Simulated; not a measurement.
# How long does CCSD(T) take for C2H6F?

C2H6F has 9 atoms, and is taken here as neutral and with spin multiplicity 2. A run at the CCSD(T)/def2-TZVPP level (177 basis functions) finished in 1.9 min, on 4 threads of an Arm Neoverse N1. Every run below took under five minutes.

Neighbour distances: C–F 1.39 Å, C–C 1.50 Å, C–H 1.09 Å. No bond of normal length joins C2H5F and H, which come within 3.30 Å. The geometry need not be a minimum. Single points, computed with an electronic-structure code. Settings: unrestricted. Each run used 4 threads of an Arm Neoverse N1.

| Method | Basis | Energy (hartree) | Correlation energy (hartree) | Wall time | Notes |
| --- | --- | --- | --- | --- | --- |
| BLYP-D4 | def2-TZVPP (177 functions) | −179.58607 | – | 2.4 s |  |
| PBE-D4 | def2-TZVPP (177 functions) | −179.42884 | – | 2.5 s |  |
| B97M-V | def2-TZVPP (177 functions) | −179.60019 | – | 9.5 s |  |
| r²SCAN-D4 | def2-TZVPP (177 functions) | −179.54333 | – | 4.4 s |  |
| HF | STO-3G (21 functions) | −176.21803 | – | 0.15 s |  |
| B3LYP-D4 | def2-TZVPP (177 functions) | −179.65191 | – | 3.0 s |  |
| PBE0-D4 | def2-TZVPP (177 functions) | −179.44481 | – | 3.0 s |  |
| ωB97M-V | def2-TZVPP (177 functions) | −179.55342 | – | 10 s |  |
| B2PLYP | def2-TZVPP (177 functions) | −179.50381 | – | 4.3 s | 3 frozen orbitals |
| MP2 | def2-QZVPP (351 functions) | −179.31777 | −0.65159 | 16 s | 3 frozen orbitals |
| RPA@PBE | def2-TZVPP (177 functions) | −179.62563 | −1.00033 | 4.2 s | 3 frozen orbitals |
| CCSD(T) | def2-TZVPP (177 functions) | −179.31012 | −0.65243 | 1.9 min | 3 frozen orbitals |

No ratio to PBE-D4/def2-TZVPP is drawn for the higher levels, because of different settings or searches for a lower state.

The CCSD(T)/def2-TZVPP run was launched with `dft run in.yaml --threads 4 --pin off --events-out ev --progress --plain --max-ram 9574MiB`.

Each time is the wall time of a single run on a shared host, where other jobs can slow it. The times of the program are those of a development build of December 2026. Unless noted, its times include a search for a lower state from other starts. Results belong to these settings; their convergence is not shown here.
